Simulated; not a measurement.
# Timings for CH6FNOSi: B97M-V and ωB97X

CH6FNOSi has 11 atoms, and is taken here with a charge of −1 and with spin multiplicity 2. A run at the ωB97X/def2-mTZVPP level (148 basis functions) took 7.5 s, on 4 threads of an Intel Xeon 6975P-C (Granite Rapids). Every run below took under a minute.

Neighbour distances include: Si–F 1.61 Å, Si–O 1.64 Å, Si–N 1.69 Å, Si–C 1.85 Å. Single points, run with an electronic-structure code. Each one ran with 4 threads of an Intel Xeon 6975P-C (Granite Rapids).

| Method | Basis | Energy (hartree) | Wall time | Notes |
| --- | --- | --- | --- | --- |
| B97M-V | def2-SVPD (158 functions) | −560.72463 | 33 s | restricted open-shell; also forces |
| ωB97X | def2-mTZVPP (148 functions) | −561.11588 | 7.5 s | unrestricted; density fitting |

No ratio is drawn from the two times, since the runs differ in settings.

The ωB97X/def2-mTZVPP run was launched with `dft run in.yaml --threads 4 --pin off --events-out ev --progress --plain --max-ram 10444MiB`.

Times are wall-clock times, each measured once on a shared host, where other jobs can slow it. The program was a development build of December 2026, and later builds may differ in speed. Unless noted, its times include a search for a lower state from other starts. The results hold for the settings shown, and need not be converged.
